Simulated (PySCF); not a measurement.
What LDA and LC-ωPBE cost for C3H5Br

C3H5Br has 9 atoms, and is taken here with a charge of −1 and with spin multiplicity 2. A run at the LC-ωPBE/cc-pVTZ level (203 basis functions) finished in 64 s in PySCF, on 1 thread of an Intel Xeon Platinum 8259CL (Cascade Lake).

Neighbour distances: C–Br 1.92 Å, C–C 1.49 to 1.51 Å, C–H 1.09 Å. Single points, run with PySCF 2.14.0 (with in-house routines). Settings: unrestricted; density fitting. Each one ran with 1 thread of an Intel Xeon Platinum 8259CL (Cascade Lake).

Method        Basis                         Energy (hartree)  Wall time
LDA           ma-def2-TZVP (187 functions)  −2686.82516       24 s
LC-ωPBE       cc-pVTZ (203 functions)       −2691.03153       64 s
ωB97X-D3(BJ)  ma-def2-TZVP (187 functions)  −2691.43466       29 s

No ratio to LDA/ma-def2-TZVP is drawn for LC-ωPBE/cc-pVTZ or ωB97X-D3(BJ)/ma-def2-TZVP, because of different settings or possibly different loads on the hosts. The highest filled level lies above zero in at least one run, where the extra charge is then held only by the finite basis.

Each time is the wall time of a single run on a shared host, where other jobs can slow it. Results belong to these settings; their convergence is not shown here.
